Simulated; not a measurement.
Timings for HfZn: PBEsol and r²SCAN

The system is a crystal of composition HfZn. A relaxation of cell and atoms at the r²SCAN level (4 atoms, 8×8×2 k mesh) finished in 2.3 min, on 1 thread of an Arm Neoverse V1. Every run below took under ten minutes.

Starting cell: 4 atoms, space group P4/nmm, edges of 2.838, 2.838 and 8.876 Å, angles of 90°, 17.87 Å³ per atom. Relaxation of cell and atoms, run with an electronic-structure code. Settings: plane waves to 500 eV with PAW; an 8×8×2 k mesh; no spin polarisation. r²SCAN took 2.3 min on 1 thread of an Arm Neoverse V1. Result: relaxed volume 17.94 Å³/atom, no gap.

Starting cell: 4 atoms, space group P4/nmm, edges of 2.988, 2.988 and 7.875 Å, angles of 90°, 17.58 Å³ per atom. Relaxation of cell and atoms, run with an electronic-structure code. Settings: plane waves to 420 eV with PAW; a 14×14×6 k mesh; no spin polarisation. PBEsol took 5.6 min on 1 thread of an Arm Neoverse N1. Result: relaxed volume 17.58 Å³/atom, no gap.

The r²SCAN run was launched with:
    dft run input.yaml --threads 1 --pin off --max-ram 2560MiB --backend cpu --events-out ev --progress --plain --runs-dir out

Times are wall-clock times, each measured once on a shared host, where other jobs can slow it. The program was a development build of December 2026, and later builds may differ in speed. The results hold for the settings shown, and need not be converged.
